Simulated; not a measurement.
# The cost of calculations on BSi2H7O3

BSi2H7O3 (SMILES BO[SiH2]O[SiH2]O) has 13 atoms, and is taken here as neutral and with spin multiplicity 1. A run at the r²SCAN-D4/def2-SVP level (127 basis functions) needed 2.9 s, on 2 threads of an Intel Xeon Platinum 8375C (Ice Lake). Every run below took under ten seconds.

Neighbour distances include: Si–O 1.61 to 1.63 Å, B–O 1.31 Å, Si–H 1.45 to 1.46 Å, O–H 0.95 Å. Single points, run with an electronic-structure code. Each one ran with 2 threads of an Intel Xeon Platinum 8375C (Ice Lake).

| Method | Basis | Energy (hartree) | HOMO–LUMO gap (eV) | Wall time | Notes |
| --- | --- | --- | --- | --- | --- |
| r²SCAN-D4 | def2-SVP (127 functions) | −833.33838 | 5.99 | 2.9 s | no search from other starts |
| HF | STO-3G (45 functions) | −821.30805 | – | 0.43 s |  |

No cost ratio is given, since the runs differ in settings.

The r²SCAN-D4/def2-SVP run was launched with `dft run input.yaml --threads 2 --pin off --max-ram 6090MiB --events-out events.jsonl --progress --plain --runs-dir runs`.

Times are wall-clock times, each measured once on a shared host, where other jobs can slow it. The times of the program are those of a development build of December 2026. Unless noted, its times include a search for a lower state from other starts. Results belong to these settings; their convergence is not shown here.
